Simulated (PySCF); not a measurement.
# What B3LYP and PBE0 cost for C5H8FN

C5H8FN (SMILES C=NCC=CCF) has 15 atoms, and is taken here as neutral and with spin multiplicity 1. A TDDFT calculation at the PBE0/def2-SVPD level (207 basis functions) needed 46 s in PySCF, on 1 thread of an Arm Neoverse N1. Every run below took under a minute.

Neighbour distances: C–F 1.37 Å, C–N 1.25 to 1.43 Å, C–C 1.32 to 1.50 Å, C–H 1.08 to 1.11 Å. NMR calculation, computed with PySCF 2.14.0 (with in-house routines). Settings: pcSseg-1 (159 functions); density fitting. B3LYP took 24 s on 1 thread of an Arm Neoverse N1. Result: mean C shielding 65.7 ppm, mean H shielding 26.02 ppm, HOMO–LUMO gap 6.40 eV.

Another geometry was used too. Neighbour distances: C–F 1.37 Å, C–N 1.25 to 1.44 Å, C–C 1.32 to 1.50 Å, C–H 1.08 to 1.10 Å. TDDFT calculation with polarisability, computed with PySCF 2.14.0 (with in-house routines). Settings: def2-SVPD (207 functions); density fitting. PBE0 (6 singlets and 2 triplets) took 46 s on 1 thread of an Arm Neoverse N1. Result: lowest singlet excitation 4.78 eV, HOMO–LUMO gap 6.65 eV.

Each time is the wall time of a single run on a shared host, where other jobs can slow it. The results hold for the settings shown, and need not be converged.
